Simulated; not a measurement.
# Timings for CH4BClOS: PBE, B2PLYP and more

CH4BClOS (SMILES CS.O=BCl) has 9 atoms, and is taken here as neutral and with spin multiplicity 1. A run at the B2PLYP/cc-pVTZ level (214 basis functions) finished in 15 s, on 1 thread of an Intel Xeon at 2.7 GHz. Every run below took under a minute.

Neighbour distances include: C–S 1.82 Å, B–Cl 1.63 Å, B–O 1.20 Å, S–H 1.33 Å. No bond of normal length joins CH4S and BOCl, which come within 2.12 Å. Single points, run with an electronic-structure code. Settings: cc-pVTZ (214 functions). Hardware for each run: 1 thread of an Intel Xeon at 2.7 GHz.

| Method | Energy (hartree) | Wall time | Notes |
| --- | --- | --- | --- |
| PBE-D3(BJ)-ATM | −998.61052 | 7.5 s |  |
| r²SCAN-D3(BJ)-ATM | −999.00512 | 13 s |  |
| HSE06-D3(BJ) | −998.66489 | 8.4 s |  |
| ωB97M-V | −999.04115 | 16 s |  |
| B2PLYP | −998.77915 | 15 s | 13 frozen orbitals |

With matching settings and hardware, r²SCAN-D3(BJ)-ATM took about 1.8 times as long as PBE-D3(BJ)-ATM. No ratio to PBE-D3(BJ)-ATM is drawn for HSE06-D3(BJ), ωB97M-V or B2PLYP, because of different settings or possibly different loads on the hosts.

The B2PLYP run was launched with `dft run input.yaml --threads 1 --pin off --max-ram 2610MiB --events-out events.jsonl --progress --plain --runs-dir runs`.

Each time is the wall time of a single run on a shared host, where other jobs can slow it. The times of the program are those of a development build of December 2026. Unless noted, its times include a search for a lower state from other starts. The results hold for the settings shown, and need not be converged.
